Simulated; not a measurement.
# Timings for PtSe2: PBE, CCSD(T) and more

PtSe2 has 3 atoms, and is taken here with a charge of +1 and with spin multiplicity 2. A run at the CCSD(T)/def2-SVP level (96 basis functions) needed 13 s, on 4 threads of an Arm Neoverse V2, building on an earlier run. Every run below took under a minute.

Neighbour distances: Pt–Se 2.37 Å, Se–Se 2.26 Å. Single points, computed with an electronic-structure code. Settings: unrestricted; no search from other starts; core potential; started from an earlier run. Hardware for each run: 4 threads of an Arm Neoverse V2.

| Method | Basis | Energy (hartree) | Correlation energy (hartree) | Wall time | Notes |
| --- | --- | --- | --- | --- | --- |
| PBE-D4 | def2-TZVP (136 functions) | −4921.54556 | – | 2.6 s |  |
| revPBE-D4 | def2-TZVP (136 functions) | −4921.91372 | – | 2.6 s |  |
| B97M-V | def2-TZVP (136 functions) | −4921.30470 | – | 11 s |  |
| r²SCAN-D4 | def2-TZVP (136 functions) | −4922.23237 | – | 7.0 s | also forces |
| LC-ωPBE | def2-TZVP (136 functions) | −4921.52900 | – | 9.0 s |  |
| PBE0-D4 | def2-TZVP (136 functions) | −4921.62886 | – | 4.6 s |  |
| r²SCAN0-D4 | def2-TZVP (136 functions) | −4922.14376 | – | 10 s |  |
| MP2 | def2-TZVP (136 functions) | −4918.80754 | −0.93742 | 4.3 s | 18 frozen orbitals |
| RPA@PBE | def2-TZVP (136 functions) | −4919.12014 | −1.32078 | 4.5 s | 18 frozen orbitals |
| CCSD(T) | def2-SVP (96 functions) | −4918.06066 | −0.80473 | 13 s | 18 frozen orbitals |

No ratio to PBE-D4/def2-TZVP is drawn for the higher levels, because of different settings or a start from an earlier run. ⟨S²⟩ of the unrestricted determinant reaches 1.01, against 0.75 for a pure spin state.

The CCSD(T)/def2-SVP run was launched with `dft run in.yaml --threads 4 --pin off --events-out ev --progress --plain --max-ram 3916MiB`.

Each time is the wall time of a single run on a shared host, where other jobs can slow it. The program was a development build of December 2026, and later builds may differ in speed. Results belong to these settings; their convergence is not shown here.
